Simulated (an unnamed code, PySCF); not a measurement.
Timings for CH9NOSi3: r²SCAN, CCSD(T) and more

CH9NOSi3 (SMILES O=C[SiH2]N([SiH3])[SiH3]) has 15 atoms, and is taken here as neutral and with spin multiplicity 1. A run at the CCSD(T)/def2-SVP level (141 basis functions) needed 68 s in the unnamed code, on 2 threads of an AMD EPYC (Zen 3).

Neighbour distances include: Si–N 1.74 to 1.78 Å, Si–C 1.93 Å, C–O 1.21 Å, Si–H 1.49 to 1.50 Å. Single points, computed with the unnamed code. Each run used 2 threads of an AMD EPYC (Zen 3).

Method   Basis                       Energy (hartree)  Correlation energy (hartree)  Wall time  Notes
MP2      def2-TZVPP (345 functions)  −1040.34192       −0.97110                      42 s       18 frozen orbitals
CCSD(T)  def2-SVP (141 functions)    −1039.73008       −0.87638                      68 s       18 frozen orbitals

No cost ratio is given, since the runs differ in settings.

Another geometry was used too. Neighbour distances include: Si–N 1.72 to 1.78 Å, Si–C 1.90 Å, C–O 1.21 Å, Si–H 1.46 to 1.47 Å. NMR calculation with field gradients, computed with PySCF 2.14.0 (with in-house routines). Settings: pcSseg-1 (168 functions); density fitting; PBE0. Result: mean C shielding −64.5 ppm, mean H shielding 26.04 ppm, HOMO–LUMO gap 5.56 eV.

Another geometry was used too. Neighbour distances include: Si–N 1.74 to 1.75 Å, Si–C 1.91 Å, C–O 1.20 Å, Si–H 1.46 to 1.47 Å. Single point, run with the unnamed code. Settings: def2-SVP (141 functions); no search from other starts. r²SCAN-D4 took 6.3 s on 2 threads of an AMD EPYC (Zen 3). Result: energy −1041.41499 hartree, HOMO–LUMO gap 3.17 eV.

The CCSD(T)/def2-SVP run was launched with:
    dft run input.yaml --threads 2 --pin off --max-ram 5220MiB --events-out events.jsonl --progress --plain --runs-dir runs

Each time is the wall time of a single run on a host shared with other jobs, which makes it rough. The unnamed code was a development build of December 2026, and later builds may differ in speed. Unless noted, its times include a search for a lower state from other starts. Results belong to these settings; their convergence is not shown here.
